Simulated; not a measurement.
# LiIrGa2: results and run times by method

The system is a crystal of composition LiIrGa2. A relaxation of cell and atoms at the r²SCAN level (4 atoms, 14×14×14 k mesh) took 86 s, on 1 thread of an Arm Neoverse V2.

Starting cell: 4 atoms, space group Fm-3m, edges of 4.307 Å, angles of 60°, 14.13 Å³ per atom. Relaxations of cell and atoms, computed with an electronic-structure code. Settings: a 14×14×14 k mesh; no spin polarisation.
- PBE (plane waves to 420 eV with PAW): 24 s on 1 thread of an Arm Neoverse V1; relaxed volume 14.15 Å³/atom, no gap
- r²SCAN (plane waves to 500 eV with PAW): 86 s on 1 thread of an Arm Neoverse V2; relaxed volume 13.69 Å³/atom, no gap

No ratio is drawn from the two times, since the runs differ in hardware and settings.

The r²SCAN run was launched with `dft run input.yaml --threads 1 --pin off --max-ram 2560MiB --backend cpu --events-out ev --progress --plain --runs-dir out`.

Each time is the wall time of a single run on a shared host, where other jobs can slow it. The program was a development build of December 2026, and later builds may differ in speed. The results hold for the settings shown, and need not be converged.
